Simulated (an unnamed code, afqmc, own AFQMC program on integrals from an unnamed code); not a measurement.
The cost of calculations on SiNH2

SiNH2 has 4 atoms, and is taken here as neutral and with spin multiplicity 2. A run at the CCSDT(Q)/cc-pVTZ level (92 basis functions) finished in 33 s in the unnamed code, on one NVIDIA H100 GPU and 2 threads of an AMD EPYC 7R13 (Zen 3).

Neighbour distances: Si–N 1.64 Å, Si–H 1.48 Å. Single points, computed with the unnamed code. Settings: unrestricted.

Method    Basis                       Energy (hartree)  Correlation energy (hartree)  Wall time  Hardware                                            Notes
LDA       cc-pVTZ (92 functions)      −343.72483        –                             5.5 s      1 × NVIDIA H100 + 2 threads, AMD EPYC 7R13 (Zen 3)
PBE       cc-pVTZ (92 functions)      −345.14007        –                             4.2 s      1 × NVIDIA H100 + 2 threads, AMD EPYC 7R13 (Zen 3)
r²SCAN    cc-pVTZ (92 functions)      −345.30035        –                             4.2 s      1 × NVIDIA H100 + 2 threads, AMD EPYC 7R13 (Zen 3)
HF        cc-pVTZ (92 functions)      −344.48502        –                             1.9 s      1 thread, AMD EPYC 7R13 (Zen 3)
B3LYP     cc-pVTZ (92 functions)      −345.38041        –                             4.4 s      1 × NVIDIA H100 + 2 threads, AMD EPYC 7R13 (Zen 3)
PBE0      cc-pVTZ (92 functions)      −345.16486        –                             4.4 s      1 × NVIDIA H100 + 2 threads, AMD EPYC 7R13 (Zen 3)
ωB97M-V   cc-pVTZ (92 functions)      −345.31047        –                             12 s       1 × NVIDIA H100 + 2 threads, AMD EPYC 7R13 (Zen 3)
B2PLYP    cc-pVTZ (92 functions)      −345.19276        –                             11 s       1 × NVIDIA H100 + 2 threads, AMD EPYC 7R13 (Zen 3)  6 frozen orbitals
MP2       cc-pVDZ (42 functions)      −344.65370        −0.20262                      1.2 s      1 thread, Arm Neoverse V1                           6 frozen orbitals; also forces
RPA@PBE   cc-pVTZ (92 functions)      −344.96741        −0.52280                      8.5 s      1 × NVIDIA H100 + 2 threads, AMD EPYC 7R13 (Zen 3)  6 frozen orbitals
CCSD(T)   cc-pVTZ (92 functions)      −344.80233        −0.31731                      20 s       1 × NVIDIA H100 + 2 threads, AMD EPYC 7R13 (Zen 3)  6 frozen orbitals
CCSD(T)   def2-QZVPP (187 functions)  −344.83312        −0.33590                      11 s       1 × NVIDIA H100 + 2 threads, AMD EPYC 7R13 (Zen 3)  6 frozen orbitals
CCSDT(Q)  cc-pVTZ (92 functions)      −344.80627        −0.32124                      33 s       1 × NVIDIA H100 + 2 threads, AMD EPYC 7R13 (Zen 3)  6 frozen orbitals
CCSDTQ    STO-3G (16 functions)       −340.51395        −0.10450                      93 s       1 thread, Arm Neoverse V1                           6 frozen orbitals; no search from other starts; also forces

No ratio to PBE/cc-pVTZ is drawn for the higher levels, because of different hardware or settings or searches for a lower state. ⟨S²⟩ of the unrestricted determinant reaches 1.42, against 0.75 for a pure spin state. CCSDT(Q)/cc-pVTZ lies 3.94 millihartree below CCSD(T)/cc-pVTZ. The T1 diagnostic reaches 0.081, so coupled cluster is less dependable here than usual. A busy host probably lengthened the run of B3LYP/cc-pVTZ.

Another geometry was used too. Neighbour distances: Si–N 1.85 Å, Si–H 1.47 Å. Single point, computed with afqmc (an in-house AFQMC program). Settings: cc-pVDZ (42 functions); unrestricted; 11 correlated electrons; integrals made beforehand. AFQMC/CISD (phaseless, with the CISD trial state; statistical error 0.95 millihartree) result: energy −344.70365 hartree.

Another geometry was used too. Neighbour distances: Si–N 1.63 Å, Si–H 1.47 to 1.56 Å. The geometry need not be a minimum. Single points, computed with the unnamed code. Each one ran with 1 thread of an Arm Neoverse V1.

Method               Basis                   Energy (hartree)  Wall time  Notes
PBE                  cc-pVDZ (42 functions)  −345.10253        1.1 s      unrestricted
FIC-NEVPT4(SD)(1,5)  STO-3G (16 functions)   −340.97698        0.21 s     frozen core; restricted open-shell; scalar-relativistic

No cost ratio is given, since the runs differ in settings.

The CCSDT(Q)/cc-pVTZ run was launched with:
    dft run in.yaml --threads 2 --pin off --events-out ev --progress --plain --max-ram 16896MiB --backend cuda --devices 0, --max-vram 18GiB

Times are wall-clock times, each measured once on a shared host, where other jobs can slow it. Other jobs may have used the GPU too. The unnamed code was a development build of December 2026, and later builds may differ in speed. Unless noted, its times include a search for a lower state from other starts. Results belong to these settings; their convergence is not shown here.
